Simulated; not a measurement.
# C2H9FGeOSi at 11 levels of theory: results, times and hardware

C2H9FGeOSi (SMILES CO[Si](C)(F)[GeH3]) has 15 atoms, and is taken here as neutral and with spin multiplicity 1. A run at the CCSD(T)/def2-TZVPP level (340 basis functions) finished in 22 s, on one NVIDIA H100 GPU and 2 threads of an AMD EPYC 7R13 (Zen 3). Every run below took under a minute.

Neighbour distances include: Ge–Si 2.39 Å, Si–F 1.61 Å, Si–O 1.63 Å, Si–C 1.85 Å. Single points, run with an electronic-structure code. Hardware for each run: one NVIDIA H100 GPU and 2 threads of an AMD EPYC 7R13 (Zen 3).

| Method | Basis | Energy (hartree) | Correlation energy (hartree) | HOMO–LUMO gap (eV) | Dipole (D) | Wall time | Notes |
| --- | --- | --- | --- | --- | --- | --- | --- |
| LDA | def2-TZVPP (340 functions) | −2617.15658 | – | 5.96 | – | 10 s |  |
| BLYP-D4 | def2-TZVPP (340 functions) | −2623.43115 | – | 6.09 | – | 13 s |  |
| B97M-V | def2-TZVPP (340 functions) | −2622.91598 | – | 6.56 | – | 17 s |  |
| r²SCAN-D4 | def2-TZVPP (340 functions) | −2623.27166 | – | 6.61 | 1.04 | 17 s | also forces |
| HSE06-D4 | def2-TZVPP (340 functions) | −2622.75939 | – | 7.34 | – | 14 s |  |
| LC-ωPBE | def2-TZVPP (340 functions) | −2622.92544 | – | 12.86 | – | 16 s |  |
| PBE0-D4 | def2-TZVPP (340 functions) | −2622.77902 | – | 8.11 | – | 13 s |  |
| PBE-QIDH | def2-TZVPP (340 functions) | −2622.32852 | – | – | – | 16 s | 18 frozen orbitals |
| MP2 | def2-QZVPP (657 functions) | −2621.44556 | −1.55976 | – | – | 21 s | 18 frozen orbitals |
| RPA@PBE | def2-TZVPP (340 functions) | −2621.70596 | −1.97439 | – | – | 14 s | 18 frozen orbitals |
| CCSD(T) | def2-TZVPP (340 functions) | −2621.13479 | −1.31285 | – | – | 22 s | 18 frozen orbitals |

No ratio to LDA/def2-TZVPP is drawn for the higher levels, because of different settings or a GPU on a shared host. A busy host probably lengthened several of these runs.

The CCSD(T)/def2-TZVPP run was launched with `dft run in.yaml --threads 2 --pin off --events-out ev --progress --plain --max-ram 32768MiB --backend cuda --devices 0, --max-vram 18GiB`.

Each time is the wall time of a single run on a shared host, where other jobs can slow it. Other jobs may have used the GPU too. The program was a development build of December 2026, and later builds may differ in speed. Unless noted, its times include a search for a lower state from other starts. Results belong to these settings; their convergence is not shown here.
